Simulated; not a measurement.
# CH7ClGaN: results and run times by method

CH7ClGaN has 11 atoms, and is taken here as neutral and with spin multiplicity 1. A geometry optimisation at the PBE0-D4/def2-SVP level (113 basis functions) needed 30 s, on 2 threads of an Intel Xeon Platinum 8488C (Sapphire Rapids).

Neighbour distances at the start include: Ga–Cl 2.22 Å, C–N 1.45 Å, Ga–H 1.56 Å, N–H 1.02 Å. No bond of normal length joins GaH2Cl and CH5N, which come within 2.63 Å. Geometry optimisation, run with an electronic-structure code. Settings: def2-SVP (113 functions). PBE0-D4 took 30 s on 2 threads of an Intel Xeon Platinum 8488C (Sapphire Rapids). Result: energy −2481.21770 hartree, dipole 5.90 D.

Neighbour distances at the start include: Ga–Cl 2.24 Å, C–N 1.47 Å, Ga–H 1.57 to 1.58 Å, N–H 1.03 Å. No bond of normal length joins GaH2Cl and CH5N, which come within 2.64 Å. Geometry optimisation, run with an electronic-structure code. Settings: def2-SVP (113 functions). BLYP took 14 s on 2 threads of an Intel Xeon 6985P-C (Granite Rapids). Result: energy −2481.72542 hartree, dipole 5.74 D.

The PBE0-D4 run was launched with `dft run input.yaml --threads 2 --pin off --max-ram 3072MiB --backend cpu --events-out ev --progress --plain --runs-dir out`.

Each time is the wall time of a single run on a host shared with other jobs, which makes it rough. The program was a development build of December 2026, and later builds may differ in speed. Unless noted, its times include a search for a lower state from other starts. Results belong to these settings; their convergence is not shown here.
